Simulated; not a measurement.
# How long does CCSD(T) take for C5H7NO?

C5H7NO (SMILES C#CC1COC1N) has 14 atoms, and is taken here as neutral and with spin multiplicity 1. A run at the CCSD(T)/def2-SVP level (133 basis functions) needed 31 s, on 2 threads of an Intel Xeon at 2.7 GHz. Every run below took under a minute.

Neighbour distances include: C–O 1.43 to 1.46 Å, C–N 1.41 Å, C–C 1.22 to 1.55 Å, N–H 1.02 Å. Single points, computed with an electronic-structure code. Each one ran with 2 threads of an Intel Xeon at 2.7 GHz.

| Method | Basis | Energy (hartree) | Correlation energy (hartree) | HOMO–LUMO gap (eV) | Dipole (D) | Wall time | Notes |
| --- | --- | --- | --- | --- | --- | --- | --- |
| PBE0 | def2-SVPD (199 functions) | −324.02263 | – | 7.94 | 0.49 | 7.5 s | also forces |
| MP2 | def2-TZVPP (315 functions) | −323.99148 | −1.24423 | – | – | 13 s | 7 frozen orbitals |
| CCSD(T) | def2-SVP (133 functions) | −323.47437 | −1.09765 | – | – | 31 s | 7 frozen orbitals |

No ratio to PBE0/def2-SVPD is drawn for MP2/def2-TZVPP or CCSD(T)/def2-SVP, since the runs differ in settings.

Another geometry was used too. Neighbour distances include: C–O 1.42 to 1.43 Å, C–N 1.42 Å, C–C 1.20 to 1.57 Å, N–H 1.01 Å. Single point, computed with an electronic-structure code. Settings: def2-SVP (133 functions); no search from other starts. r²SCAN-D4 took 2.5 s on 2 threads of an Intel Xeon at 2.7 GHz. Result: energy −324.17558 hartree, HOMO–LUMO gap 5.94 eV.

The CCSD(T)/def2-SVP run was launched with `dft run input.yaml --threads 2 --pin off --max-ram 5220MiB --events-out events.jsonl --progress --plain --runs-dir runs`.

Each time is the wall time of a single run on a host shared with other jobs, which makes it rough. The program was a development build of December 2026, and later builds may differ in speed. Unless noted, its times include a search for a lower state from other starts. The results hold for the settings shown, and need not be converged.
